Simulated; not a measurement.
# Timings for BSiH7O2: PBE, CCSD(T) and more

BSiH7O2 has 11 atoms, and is taken here as neutral and with spin multiplicity 1. A run at the CCSD(T)/def2-TZVPP level (233 basis functions) finished in 72 s, on 4 threads of an Arm Neoverse V2.

Neighbour distances include: B–Si 2.04 Å, B–O 1.36 Å, Si–H 1.49 Å, O–H 0.96 Å. No bond of normal length joins BSiH5O2 and H2, which come within 2.17 Å. The geometry need not be a minimum. Single points, computed with an electronic-structure code. Each one ran with 4 threads of an Arm Neoverse V2.

| Method | Basis | Energy (hartree) | Correlation energy (hartree) | HOMO–LUMO gap (eV) | Wall time | Notes |
| --- | --- | --- | --- | --- | --- | --- |
| BLYP-D4 | def2-TZVPP (233 functions) | −469.11750 | – | – | 1.5 s |  |
| PBE-D4 | def2-TZVPP (233 functions) | −468.79450 | – | – | 1.4 s |  |
| B97M-V | def2-TZVPP (233 functions) | −469.04294 | – | – | 6.5 s |  |
| r²SCAN-D4 | def2-TZVPP (233 functions) | −469.03320 | – | – | 2.8 s |  |
| HF | STO-3G (31 functions) | −461.77543 | – | – | 0.10 s |  |
| B3LYP-D4 | def2-TZVPP (233 functions) | −469.20098 | – | – | 1.8 s |  |
| PBE0-D4 | def2-TZVPP (233 functions) | −468.83238 | – | 8.08 | 1.9 s |  |
| ωB97M-V | def2-TZVPP (233 functions) | −469.05519 | – | – | 5.5 s |  |
| B2PLYP | def2-TZVPP (233 functions) | −468.90533 | – | – | 3.4 s | 8 frozen orbitals |
| MP2 | def2-QZVPP (451 functions) | −468.38870 | −0.79540 | – | 14 s | 8 frozen orbitals |
| RPA@PBE | def2-TZVPP (233 functions) | −468.76095 | −1.23839 | – | 3.7 s | 8 frozen orbitals |
| CCSD(T) | def2-TZVPP (233 functions) | −468.38133 | −0.80611 | – | 72 s | 8 frozen orbitals |

At the same numerical settings on the same kind of machine, B2PLYP/def2-TZVPP took about 2.4 times as long as PBE-D4/def2-TZVPP, RPA@PBE/def2-TZVPP about 2.6 times and CCSD(T)/def2-TZVPP about 51 times. No ratio to PBE-D4/def2-TZVPP is drawn for MP2/def2-QZVPP, since the runs differ in settings.

The CCSD(T)/def2-TZVPP run was launched with `dft run in.yaml --threads 4 --pin off --events-out ev --progress --plain --max-ram 9574MiB`.

Times are wall-clock times, each measured once on a host shared with other jobs, which makes it rough. The times of the program are those of a development build of December 2026. Unless noted, its times include a search for a lower state from other starts. Results belong to these settings; their convergence is not shown here.
